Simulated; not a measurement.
# How long does r²SCAN take for SiCl5?

The system is a crystal of composition SiCl5. A run at the r²SCAN level (12 atoms, 6×6×2 k mesh) finished in 64 s, on 1 thread of an AMD EPYC (Zen 3). Every run below took under five minutes.

Cell: 12 atoms, space group P-3m1, edges of 7.572, 7.572 and 10.510 Å, angles of 90°, 90° and 120°, 43.49 Å³ per atom. Single points with forces and stress, run with an electronic-structure code. Settings: no spin polarisation. Hardware for each run: 1 thread of an AMD EPYC (Zen 3).
- PBE (plane waves to 420 eV with PAW; 3×3×2 mesh): 16 s; gap 2.91 eV, pressure 0.0 GPa, largest force 0.006 eV/Å
- r²SCAN (plane waves to 500 eV with PAW; 6×6×2 mesh): 64 s; gap 3.31 eV, pressure −0.8 GPa, largest force 0.314 eV/Å

No ratio is drawn from the two times, since the runs differ in settings.

The r²SCAN run was launched with `dft run input.yaml --threads 1 --pin off --max-ram 2560MiB --backend cpu --events-out ev --progress --plain --runs-dir out`.

Each time is the wall time of a single run on a host shared with other jobs, which makes it rough. The times of the program are those of a development build of December 2026. Gaps are read on the k mesh, which can miss the band edges. The results hold for the settings shown, and need not be converged.
